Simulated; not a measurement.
# C6H4O3: results and run times by method

C6H4O3 (SMILES O=CC(=O)c1ccco1) has 13 atoms, and is taken here as neutral and with spin multiplicity 1. A run at the r²SCAN-D4/def2-SVP level (146 basis functions) took 2.1 s, on 4 threads of an Arm Neoverse V1. Every run below took under ten seconds.

Neighbour distances: C–O 1.20 to 1.35 Å, C–C 1.37 to 1.53 Å, C–H 1.07 to 1.11 Å. Single points, computed with an electronic-structure code. Hardware for each run: 4 threads of an Arm Neoverse V1.
- r²SCAN-D4 (def2-SVP, 146 functions; no search from other starts): 2.1 s; energy −456.08583 hartree
- HF (STO-3G, 49 functions): 0.24 s; energy −448.19674 hartree

No cost ratio is given, since the runs differ in settings.

The r²SCAN-D4/def2-SVP run was launched with `dft run input.yaml --threads 4 --pin off --max-ram 7830MiB --events-out events.jsonl --progress --plain --runs-dir runs`.

Each time is the wall time of a single run on a host shared with other jobs, which makes it rough. The times of the program are those of a development build of December 2026. Unless noted, its times include a search for a lower state from other starts. The results hold for the settings shown, and need not be converged.
